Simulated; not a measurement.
# How long does r²SCAN take for CH3AlGaSi?

CH3AlGaSi has 7 atoms, and is taken here as neutral and with spin multiplicity 2. A run at the r²SCAN-D4/def2-SVP level (97 basis functions) needed 3.6 s, on 2 threads of an Intel Xeon Platinum 8375C (Ice Lake). Every run below took under a minute.

Neighbour distances include: Ga–Si 2.81 Å, Ga–Al 2.88 Å, Ga–C 2.19 Å, Si–C 1.78 Å. Single points, run with an electronic-structure code. Settings: unrestricted. Each run used 2 threads of an Intel Xeon Platinum 8375C (Ice Lake).
- r²SCAN-D4 (def2-SVP, 97 functions; no search from other starts): 3.6 s; energy −2496.03531 hartree
- HF (STO-3G, 44 functions): 14 s; energy −2464.62573 hartree

No ratio is drawn from the two times, since the runs differ in settings. ⟨S²⟩ of the unrestricted determinant reaches 1.44, against 0.75 for a pure spin state.

The r²SCAN-D4/def2-SVP run was launched with `dft run input.yaml --threads 2 --pin off --max-ram 4350MiB --events-out events.jsonl --progress --plain --runs-dir runs`.

Times are wall-clock times, each measured once on a shared host, where other jobs can slow it. The times of the program are those of a development build of December 2026. Unless noted, its times include a search for a lower state from other starts. The results hold for the settings shown, and need not be converged.
